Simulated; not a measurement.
# What r²SCAN and HSE06 cost for GeSi47C47

The system is a supercell of composition GeSi47C47 with a charge of +2 per cell. A run at the HSE06 level (95 atoms, 1×1×1 shifted k mesh) needed 10 s, on one NVIDIA H100 GPU and 4 threads of an AMD EPYC 7R13 (Zen 3). Every run below took under a minute.

Cell: 95 atoms, edges of 10.718, 10.718 and 10.129 Å, angles of 90°, 90° and 120°, 10.61 Å³ per atom. Single points with forces, computed with an electronic-structure code. Settings: a 1×1×1 shifted k mesh; no spin polarisation. Each one ran with one NVIDIA H100 GPU and 4 threads of an AMD EPYC 7R13 (Zen 3).

| Method | Basis | Gap (eV) | Largest force (eV/Å) | Wall time |
| --- | --- | --- | --- | --- |
| r²SCAN | PAW (an earlier set), 500 eV | 2.28 | 0.231 | 2.1 s |
| HSE06 | PAW (an earlier set), 420 eV | 2.90 | 0.304 | 10 s |

No cost ratio is given, since the runs differ in settings.

Each time is the wall time of a single run on a host shared with other jobs, which makes it rough. Other jobs may have used the GPU too. The program was a development build of December 2026, and later builds may differ in speed. Gaps lie between the cell's highest filled and lowest empty level on the k mesh. Results belong to these settings; their convergence is not shown here.
